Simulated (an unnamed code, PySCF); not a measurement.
# C4H7BOS at 4 levels of theory: results, times and hardware

C4H7BOS (SMILES C=CB1OCCS1) has 14 atoms, and is taken here as neutral and with spin multiplicity 1. A run at the CCSD(T)/def2-SVP level (137 basis functions) took 19 s in the unnamed code, on 4 threads of an Arm Neoverse V1.

Neighbour distances include: C–S 1.85 Å, B–S 1.83 Å, C–O 1.43 Å, B–O 1.36 Å. Single points, run with the unnamed code. Hardware for each run: 4 threads of an Arm Neoverse V1.

| Method | Basis | Energy (hartree) | Correlation energy (hartree) | Wall time | Notes |
| --- | --- | --- | --- | --- | --- |
| MP2 | def2-TZVPP (326 functions) | −653.95228 | −1.15459 | 7.8 s | 11 frozen orbitals |
| CCSD(T) | def2-SVP (137 functions) | −653.39801 | −1.02605 | 19 s | 11 frozen orbitals |

No cost ratio is given, since the runs differ in settings.

Another geometry was used too. Neighbour distances include: C–S 1.83 Å, B–S 1.82 Å, C–O 1.41 Å, B–O 1.34 Å. NMR calculation with field gradients, computed with PySCF 2.14.0 (with in-house routines). Settings: pcSseg-1 (161 functions); density fitting; PBE0. Result: mean C shielding 88.9 ppm, mean H shielding 26.69 ppm, HOMO–LUMO gap 6.03 eV.

Another geometry was used too. Neighbour distances include: C–S 1.83 Å, B–S 1.81 Å, C–O 1.41 Å, B–O 1.34 Å. Single point, computed with the unnamed code. Settings: def2-SVP (137 functions); no search from other starts. r²SCAN-D4 took 1.7 s on 4 threads of an Arm Neoverse V1. Result: energy −654.47170 hartree.

The CCSD(T)/def2-SVP run was launched with `dft run input.yaml --threads 4 --pin off --max-ram 7830MiB --events-out events.jsonl --progress --plain --runs-dir runs`.

Times are wall-clock times, each measured once on a host shared with other jobs, which makes it rough. The unnamed code was a development build of December 2026, and later builds may differ in speed. Unless noted, its times include a search for a lower state from other starts. Results belong to these settings; their convergence is not shown here.
